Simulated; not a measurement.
# Timings for InSi3H4F: HF and r²SCAN

InSi3H4F has 9 atoms, and is taken here as neutral and with spin multiplicity 1. A run at the r²SCAN-D4/def2-SVP level (114 basis functions) took 2.8 s, on 2 threads of an Intel Xeon Platinum 8259CL (Cascade Lake). Every run below took under ten seconds.

Neighbour distances: In–Si 2.84 to 3.16 Å, Si–Si 2.27 Å, Si–F 1.63 Å, Si–H 1.48 to 1.52 Å. No bond of normal length joins InSi3H2F, H and H, which come within 2.12 Å. Single points, computed with an electronic-structure code. Each run used 2 threads of an Intel Xeon Platinum 8259CL (Cascade Lake).

| Method | Basis | Energy (hartree) | HOMO–LUMO gap (eV) | Wall time | Notes |
| --- | --- | --- | --- | --- | --- |
| r²SCAN-D4 | def2-SVP (114 functions) | −1160.30621 | 0.90 | 2.8 s | no search from other starts; core potential |
| HF | STO-3G (63 functions) | −6639.66989 | – | 1.5 s |  |

No ratio is drawn from the two times, since the runs differ in settings.

The r²SCAN-D4/def2-SVP run was launched with `dft run input.yaml --threads 2 --pin off --max-ram 4350MiB --events-out events.jsonl --progress --plain --runs-dir runs`.

Times are wall-clock times, each measured once on a shared host, where other jobs can slow it. The program was a development build of December 2026, and later builds may differ in speed. Unless noted, its times include a search for a lower state from other starts. Results belong to these settings; their convergence is not shown here.
